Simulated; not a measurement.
How long does CCSD(T) take for HSeF?

HSeF has 3 atoms, and is taken here with a charge of +1 and with spin multiplicity 2. A run at the CCSD(T)/def2-QZVPP level (176 basis functions) needed 58 min, on 1 thread of an Arm Neoverse V1.

Neighbour distances: Se–F 2.02 Å, Se–H 1.47 Å. Single points, computed with an electronic-structure code. Settings: def2-QZVPP (176 functions). Hardware for each run: 1 thread of an Arm Neoverse V1.

Method   Energy (hartree)  Correlation energy (hartree)  Wall time  Notes
BLYP     −2501.72411       –                             9.0 s      unrestricted
PBE      −2501.22855       –                             3.9 s      unrestricted
B97M-V   −2501.18958       –                             20 s       unrestricted
r²SCAN   −2501.61427       –                             11 s       unrestricted
HF       −2499.55447       –                             37 s       unrestricted
B3LYP    −2501.70573       –                             7.0 s      unrestricted
PBE0     −2501.28277       –                             7.5 s      unrestricted
ωB97M-V  −2501.49902       –                             21 s       unrestricted
B2PLYP   −2501.20745       –                             24 s       15 frozen orbitals; unrestricted
CCSD(T)  −2500.00416       −0.46957                      58 min     15 frozen orbitals; restricted open-shell

No ratio to PBE is drawn for the higher levels, because of different settings or searches for a lower state. ⟨S²⟩ of the unrestricted determinant reaches 1.27, against 0.75 for a pure spin state.

The CCSD(T) run was launched with:
    dft run in.yaml --threads 1 --pin off --events-out ev --progress --plain --max-ram 2393MiB

Each time is the wall time of a single run on a host shared with other jobs, which makes it rough. The program was a development build of December 2026, and later builds may differ in speed. Unless noted, its times include a search for a lower state from other starts. The results hold for the settings shown, and need not be converged.
